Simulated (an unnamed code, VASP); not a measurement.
# K8NaZn7F24 at 2 levels of theory: results, times and hardware

The system is a supercell of composition K8NaZn7F24 with a charge of −1 per cell. A relaxation of the atoms at the HSE06 level (40 atoms, 1×1×1 shifted k mesh) finished in 9.4 s in the unnamed code, on one NVIDIA GB200 GPU and 8 threads of an Arm Neoverse V2.

Starting cell: 40 atoms, edges of 8.105 Å, angles of 90°, 13.31 Å³ per atom. Relaxation of the atoms, computed with the unnamed code. Further output: populations and analysis of states. Settings: plane waves to 420 eV with PAW; a 1×1×1 shifted k mesh; no spin polarisation; symmetry off. HSE06 took 9.4 s on one NVIDIA GB200 GPU and 8 threads of an Arm Neoverse V2. Result: gap 7.65 eV.

The cell is the same as at the start above. Single point with forces and stress, computed with VASP 6.6.1. Settings: plane waves to 520 eV with PAW (F, K_sv, Na_pv, Zn); a 1×1×1 shifted k mesh; no spin polarisation; symmetry off. PBEsol result: largest force 0.104 eV/Å.

The HSE06 run was launched with `dft run in.yaml --threads 8 --pin off --max-ram 118750MiB --runs-dir r --events-out ev --progress --plain --backend cuda --devices 0, --max-vram 170GiB`.

Times are wall-clock times, each measured once on a shared host, where other jobs can slow it. Other jobs may have used the GPU too. The unnamed code was a development build of December 2026, and later builds may differ in speed. Gaps lie between the cell's highest filled and lowest empty level on the k mesh. The 1×1×1 mesh is coarse, and a denser one would cost more. Results belong to these settings; their convergence is not shown here.
